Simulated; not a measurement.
# What r²SCAN and CCSD(T) cost for CH5B3FN3O

CH5B3FN3O (SMILES O=CN1BNBNB1F) has 14 atoms, and is taken here as neutral and with spin multiplicity 1. A run at the CCSD(T)/def2-SVP level (151 basis functions) needed 2.4 min, on 2 threads of an Intel Xeon at 2.5 GHz (Skylake/Cascade Lake). Every run below took under five minutes.

Neighbour distances include: C–O 1.20 Å, B–F 1.34 Å, C–N 1.41 Å, B–N 1.42 to 1.46 Å. Single points, run with an electronic-structure code. Hardware for each run: 2 threads of an Intel Xeon at 2.5 GHz (Skylake/Cascade Lake).
- MP2 (def2-TZVPP, 349 functions; 9 frozen orbitals): 47 s; energy −454.51224 hartree, correlation energy −1.51176 hartree
- CCSD(T) (def2-SVP, 151 functions; 9 frozen orbitals): 2.4 min; energy −453.76946 hartree, correlation energy −1.29418 hartree

No ratio is drawn from the two times, since the runs differ in settings.

Another geometry was used too. Neighbour distances include: C–O 1.20 Å, B–F 1.33 Å, C–N 1.38 Å, B–N 1.41 to 1.45 Å. Single point, computed with an electronic-structure code. Settings: def2-SVP (151 functions); no search from other starts. r²SCAN-D4 took 6.9 s on 2 threads of an Intel Xeon at 2.5 GHz (Skylake/Cascade Lake). Result: energy −454.72572 hartree, HOMO–LUMO gap 4.82 eV.

The CCSD(T)/def2-SVP run was launched with `dft run input.yaml --threads 2 --pin off --max-ram 5220MiB --events-out events.jsonl --progress --plain --runs-dir runs`.

Each time is the wall time of a single run on a host shared with other jobs, which makes it rough. The program was a development build of December 2026, and later builds may differ in speed. Unless noted, its times include a search for a lower state from other starts. Results belong to these settings; their convergence is not shown here.
